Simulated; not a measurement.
What PBE and CCSD(T) cost for BeBr2

BeBr2 has 3 atoms, and is taken here with a charge of +1 and with spin multiplicity 4, which need not be its ground state. A run at the CCSD(T)/def2-TZVPP level (115 basis functions) needed 6.5 s, on 4 threads of an AMD EPYC 9B45 (Zen 5), building on an earlier run.

Neighbour distances: Be–Br 2.34 Å. Single points, computed with an electronic-structure code. Settings: unrestricted; no search from other starts. Hardware for each run: 4 threads of an AMD EPYC 9B45 (Zen 5).

Method      Basis                       Energy (hartree)  Correlation energy (hartree)  Wall time  Notes
PBE-D4      def2-TZVP (115 functions)   −5161.83754       –                             0.70 s     started from an earlier run
r²SCAN-D4   def2-TZVP (115 functions)   −5162.59470       –                             2.1 s      started from an earlier run
HF          STO-3G (41 functions)       −5103.52998       –                             0.30 s
B3LYP-D4    def2-TZVP (115 functions)   −5162.69832       –                             1.5 s      started from an earlier run
HSE06-D4    def2-TZVP (115 functions)   −5162.02124       –                             1.6 s      started from an earlier run
r²SCAN0-D4  def2-TZVP (115 functions)   −5162.59372       –                             2.8 s      started from an earlier run
PBE-QIDH    def2-TZVP (115 functions)   −5161.39240       –                             1.7 s      18 frozen orbitals; started from an earlier run
MP2         def2-TZVP (115 functions)   −5159.65966       −0.53285                      0.75 s     18 frozen orbitals; started from an earlier run
RPA@PBE     def2-TZVP (115 functions)   −5159.96293       −0.97372                      0.90 s     18 frozen orbitals; started from an earlier run
CCSD(T)     def2-TZVPP (115 functions)  −5159.70301       −0.57620                      6.5 s      18 frozen orbitals; started from an earlier run

No ratio to PBE-D4/def2-TZVP is drawn for the higher levels, because of different settings or a start from an earlier run.

The CCSD(T)/def2-TZVPP run was launched with:
    dft run in.yaml --threads 4 --pin off --events-out ev --progress --plain --max-ram 3916MiB

Times are wall-clock times, each measured once on a host shared with other jobs, which makes it rough. The times of the program are those of a development build of December 2026. Results belong to these settings; their convergence is not shown here.
